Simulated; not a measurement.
# The cost of calculations on CH6GeOSn

CH6GeOSn has 10 atoms, and is taken here as neutral and with spin multiplicity 1. A run at the r²SCAN-D4/def2-SVP level (116 basis functions) needed 2.6 s, on 2 threads of an Arm Neoverse V1. Every run below took under ten seconds.

Neighbour distances include: Sn–O 2.47 Å, Ge–O 1.89 Å, Ge–C 2.03 Å, Sn–H 1.81 to 1.87 Å. Single points, computed with an electronic-structure code. Hardware for each run: 2 threads of an Arm Neoverse V1.

| Method | Basis | Energy (hartree) | Wall time | Notes |
| --- | --- | --- | --- | --- |
| r²SCAN-D4 | def2-SVP (116 functions) | −2407.88928 | 2.6 s | no search from other starts; core potential |
| HF | STO-3G (61 functions) | −8129.71214 | 0.70 s |  |

No cost ratio is given, since the runs differ in settings.

The r²SCAN-D4/def2-SVP run was launched with `dft run input.yaml --threads 2 --pin off --max-ram 4350MiB --events-out events.jsonl --progress --plain --runs-dir runs`.

Each time is the wall time of a single run on a shared host, where other jobs can slow it. The times of the program are those of a development build of December 2026. Unless noted, its times include a search for a lower state from other starts. Results belong to these settings; their convergence is not shown here.
